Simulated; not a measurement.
# What PBEsol and r²SCAN cost for Ni9O10

The system is a periodic cell of composition Ni9O10. A run at the r²SCAN level (19 atoms, 4×4×4 k mesh) took 93 s, on 4 threads of a virtual AMD Turin (Zen 5).

Cell: 19 atoms, space group P-1, edges of 5.097, 5.892 and 6.646 Å, angles of 102.8°, 97.9° and 106.9°, 9.57 Å³ per atom. Single points with forces, stress and populations, computed with an electronic-structure code. Settings: a 4×4×4 k mesh; spin-polarised. Hardware for each run: 4 threads of a virtual AMD Turin (Zen 5).
- PBEsol (plane waves to 420 eV with PAW): 10 min; no gap, pressure −12.0 GPa, largest force 0.462 eV/Å, net moment 2.55 μB
- r²SCAN (plane waves to 500 eV with PAW): 93 s; no gap, pressure −5.7 GPa, largest force 0.338 eV/Å, net moment 16.00 μB

No ratio is drawn from the two times, since the runs differ in settings.

The r²SCAN run was launched with `dft run input.yaml --threads 4 --pin off --max-ram 10240MiB --backend cpu --events-out ev --progress --plain --runs-dir out`.

Each time is the wall time of a single run on a shared host, where other jobs can slow it. The times of the program are those of a development build of December 2026. Some runs may not have reached the lowest state. The results hold for the settings shown, and need not be converged.
